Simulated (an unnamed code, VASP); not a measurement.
# What r²SCAN cost for Rb3TlF6

The system is a crystal of composition Rb3TlF6. A relaxation of cell and atoms at the r²SCAN+rVV10 level (10 atoms, 4×4×4 k mesh) needed 3.9 min in the unnamed code, on 4 threads of an Intel Xeon at 2.7 GHz.

Starting cell: 10 atoms, space group R3, edges of 6.697 Å, angles of 59.6°, 21.06 Å³ per atom. Relaxation of cell and atoms, computed with the unnamed code. Further output: fields on a grid. Settings: plane waves to 500 eV with PAW; a 4×4×4 k mesh; no spin polarisation. r²SCAN+rVV10 took 3.9 min on 4 threads of an Intel Xeon at 2.7 GHz. Result: relaxed volume 20.32 Å³/atom, gap 4.47 eV.

The cell is the same as at the start above. Single point with forces and stress, run with VASP 6.6.1. Settings: plane waves to 600 eV with PAW (F, Rb_sv, Tl_d); a 4×4×4 k mesh; no spin polarisation; PBEsol. Result: gap 3.78 eV, pressure 0.0 GPa, largest force 0.030 eV/Å.

The r²SCAN+rVV10 run was launched with `dft run input.yaml --threads 4 --pin off --max-ram 4608MiB --backend cpu --events-out ev --progress --plain --runs-dir out`.

Times are wall-clock times, each measured once on a shared host, where other jobs can slow it. The times of the unnamed code are those of a development build of December 2026. Gaps are read on the k mesh, which can miss the band edges. Results belong to these settings; their convergence is not shown here.
